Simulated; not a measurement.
# How long does PBE0 take for TiH4O3ClF?

TiH4O3ClF has 10 atoms, and is taken here as neutral and with spin multiplicity 1. A geometry optimisation at the PBE0-D4/def2-SVP level (125 basis functions) needed 54 s, on 4 threads of an Arm Neoverse V2. Every run below took under five minutes.

Neighbour distances at the start: Ti–Cl 2.21 Å, Ti–O 1.75 to 1.87 Å, F–H 0.93 Å, O–H 0.96 Å. No bond of normal length joins TiH3O3Cl and HF, which come within 2.20 Å. Geometry optimisation, run with an electronic-structure code. Settings: def2-SVP (125 functions). PBE0-D4 took 54 s on 4 threads of an Arm Neoverse V2. Result: energy −1636.63887 hartree, dipole 4.20 D.

Neighbour distances at the start: Ti–Cl 2.24 Å, Ti–O 1.74 to 1.86 Å, F–H 0.91 Å, O–H 0.94 to 0.95 Å. No bond of normal length joins TiH3O3Cl and HF, which come within 2.20 Å. Geometry optimisation, computed with an electronic-structure code. Settings: def2-SVP (125 functions). HF took 97 s on 2 threads of an Arm Neoverse V1. Result: energy −1633.96461 hartree, dipole 3.62 D.

The PBE0-D4 run was launched with `dft run input.yaml --threads 4 --pin off --max-ram 5120MiB --backend cpu --events-out ev --progress --plain --runs-dir out`.

Times are wall-clock times, each measured once on a host shared with other jobs, which makes it rough. The program was a development build of December 2026, and later builds may differ in speed. Unless noted, its times include a search for a lower state from other starts. The results hold for the settings shown, and need not be converged.
